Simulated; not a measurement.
How long does CCSD(T) take for BSiH3Se?

BSiH3Se (SMILES [SiH3]B=[Se]) has 6 atoms, and is taken here as neutral and with spin multiplicity 1. A run at the CCSD(T)/def2-TZVPP level (163 basis functions) needed 32 s, on 2 threads of an Arm Neoverse V2. Every run below took under a minute.

Neighbour distances: B–Se 1.73 Å, B–Si 1.99 Å, Si–H 1.49 Å. Single points, run with an electronic-structure code. Settings: def2-TZVPP (163 functions). Hardware for each run: 2 threads of an Arm Neoverse V2.

Method     Energy (hartree)  Correlation energy (hartree)  HOMO–LUMO gap (eV)  Wall time  Notes
PBE-D4     −2717.16526       –                             –                   1.6 s
r²SCAN-D4  −2717.66229       –                             –                   3.6 s
B3LYP-D4   −2717.78994       –                             –                   2.5 s
PBE0-D4    −2717.27503       –                             6.07                2.4 s
ωB97M-V    −2717.54041       –                             –                   8.5 s
CCSD(T)    −2715.76825       −0.53633                      –                   32 s       15 frozen orbitals

At the same numerical settings on the same kind of machine, r²SCAN-D4 took about 2.3 times as long as PBE-D4, ωB97M-V about 5.3 times and CCSD(T) about 20 times.

The CCSD(T) run was launched with:
    dft run in.yaml --threads 2 --pin off --events-out ev --progress --plain --max-ram 4352MiB

Times are wall-clock times, each measured once on a shared host, where other jobs can slow it. The times of the program are those of a development build of December 2026. Unless noted, its times include a search for a lower state from other starts. The results hold for the settings shown, and need not be converged.
